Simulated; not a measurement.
# CH3AlFSi: results and run times by method

CH3AlFSi has 7 atoms, and is taken here with a charge of +1 and with spin multiplicity 1. A run at the PBE0/def2-TZVPD level (190 basis functions) took 6.0 s, on 1 thread of an Intel Xeon Platinum 8259CL (Cascade Lake). Every run below took under ten seconds.

Neighbour distances include: Al–F 1.64 Å, Si–C 1.84 Å, Al–C 2.09 Å, Al–H 1.50 Å. Single points, run with an electronic-structure code. Hardware for each run: 1 thread of an Intel Xeon 6975P-C (Granite Rapids).

| Method | Basis | Energy (hartree) | HOMO–LUMO gap (eV) | Wall time | Notes |
| --- | --- | --- | --- | --- | --- |
| r²SCAN-D4 | def2-SVP (79 functions) | −671.01086 | 2.79 | 1.2 s | no search from other starts |
| HF | STO-3G (31 functions) | −661.65362 | – | 0.12 s |  |

No ratio is drawn from the two times, since the runs differ in settings.

Another geometry was used too. Neighbour distances include: Al–F 1.67 Å, Si–C 1.87 Å, Al–C 1.97 Å, Al–H 1.57 Å. Single point, run with an electronic-structure code. Settings: def2-TZVPD (190 functions). PBE0 took 6.0 s on 1 thread of an Intel Xeon Platinum 8259CL (Cascade Lake). Result: energy −671.09572 hartree.

The PBE0/def2-TZVPD run was launched with `dft run input.yaml --threads 1 --pin off --max-ram 2610MiB --events-out events.jsonl --progress --plain --runs-dir runs`.

Times are wall-clock times, each measured once on a shared host, where other jobs can slow it. The times of the program are those of a development build of December 2026. Unless noted, its times include a search for a lower state from other starts. The results hold for the settings shown, and need not be converged.
